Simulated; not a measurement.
# What r²SCAN and CCSD(T) cost for AlSi2NH

AlSi2NH (SMILES [N-]1[Al]2[SiH]=[Si]12) has 5 atoms, and is taken here with a charge of −1 and with spin multiplicity 1. A run at the CCSD(T)/def2-SVPD level (100 basis functions) finished in 14 s, on 1 thread of an Intel Xeon at 2.7 GHz. Every run below took under a minute.

Neighbour distances include: Si–Si 2.48 Å, Al–Si 2.49 to 2.53 Å, Si–N 1.69 Å, Al–N 1.85 Å. Single points, run with an electronic-structure code. Each run used 1 thread of an Intel Xeon at 2.7 GHz.

| Method | Basis | Energy (hartree) | Correlation energy (hartree) | HOMO–LUMO gap (eV) | Wall time | Notes |
| --- | --- | --- | --- | --- | --- | --- |
| PBE0 | def2-TZVPD (175 functions) | −876.40794 | – | 2.49 | 8.1 s | also forces |
| MP2 | def2-TZVPPD (198 functions) | −875.34044 | −0.52467 | – | 11 s | 16 frozen orbitals |
| CCSD(T) | def2-SVPD (100 functions) | −874.96981 | −0.50194 | – | 14 s | 16 frozen orbitals |

No ratio to PBE0/def2-TZVPD is drawn for MP2/def2-TZVPPD or CCSD(T)/def2-SVPD, since the runs differ in settings.

Another geometry was used too. Neighbour distances include: Si–Si 2.26 Å, Al–Si 2.47 to 2.61 Å, Si–N 1.66 Å, Al–N 1.83 Å. Single point, computed with an electronic-structure code. Settings: def2-SVPD (100 functions); no search from other starts. r²SCAN-D4 took 2.5 s on 1 thread of an Intel Xeon at 2.7 GHz. Result: energy −876.35646 hartree, HOMO–LUMO gap 0.67 eV.

The highest filled level lies above zero in at least one run, where the extra charge is then held only by the finite basis.

The CCSD(T)/def2-SVPD run was launched with `dft run input.yaml --threads 1 --pin off --max-ram 2610MiB --events-out events.jsonl --progress --plain --runs-dir runs`.

Times are wall-clock times, each measured once on a host shared with other jobs, which makes it rough. The times of the program are those of a development build of December 2026. Unless noted, its times include a search for a lower state from other starts. Results belong to these settings; their convergence is not shown here.
